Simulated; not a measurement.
# What PBE and CCSD(T) cost for CH7GeNO

CH7GeNO (SMILES OC[NH][GeH3]) has 11 atoms, and is taken here as neutral and with spin multiplicity 1. A run at the CCSD(T)/def2-TZVPP level (239 basis functions) took 3.1 min, on 4 threads of an Arm Neoverse V1.

Neighbour distances include: Ge–N 1.85 Å, C–O 1.43 Å, C–N 1.42 Å, Ge–H 1.54 Å. Single points, computed with an electronic-structure code. Hardware for each run: 4 threads of an Arm Neoverse V1.

| Method | Basis | Energy (hartree) | Correlation energy (hartree) | HOMO–LUMO gap (eV) | Dipole (D) | Wall time | Notes |
| --- | --- | --- | --- | --- | --- | --- | --- |
| PBE-D4 | def2-TZVPP (239 functions) | −2248.84120 | – | 5.70 | 1.24 | 2.5 s | also forces |
| r²SCAN-D4 | def2-TZVPP (239 functions) | −2249.25611 | – | 6.43 | 1.26 | 5.0 s | also forces |
| B3LYP-D4 | def2-TZVPP (239 functions) | −2249.42289 | – | 7.40 | 1.27 | 4.7 s | also forces |
| PBE0-D4 | def2-TZVPP (239 functions) | −2248.90695 | – | 7.92 | – | 3.0 s |  |
| ωB97X-V | def2-TZVPP (239 functions) | −2249.11520 | – | 12.28 | – | 7.5 s |  |
| B2PLYP | def2-TZVPP (239 functions) | −2248.85669 | – | – | – | 5.5 s | 12 frozen orbitals |
| MP2 | def2-QZVPP (470 functions) | −2247.93859 | −1.20298 | – | – | 33 s | 12 frozen orbitals |
| CCSD(T) | def2-TZVPP (239 functions) | −2247.64143 | −0.95643 | – | – | 3.1 min | 12 frozen orbitals |

With matching settings and hardware, r²SCAN-D4/def2-TZVPP took about 2.0 times as long as PBE-D4/def2-TZVPP, and B3LYP-D4/def2-TZVPP about 1.9 times. No ratio to PBE-D4/def2-TZVPP is drawn for the other higher levels, since the runs differ in settings.

The CCSD(T)/def2-TZVPP run was launched with `dft run in.yaml --threads 4 --pin off --events-out ev --progress --plain --max-ram 10444MiB`.

Times are wall-clock times, each measured once on a shared host, where other jobs can slow it. The times of the program are those of a development build of December 2026. Unless noted, its times include a search for a lower state from other starts. Results belong to these settings; their convergence is not shown here.
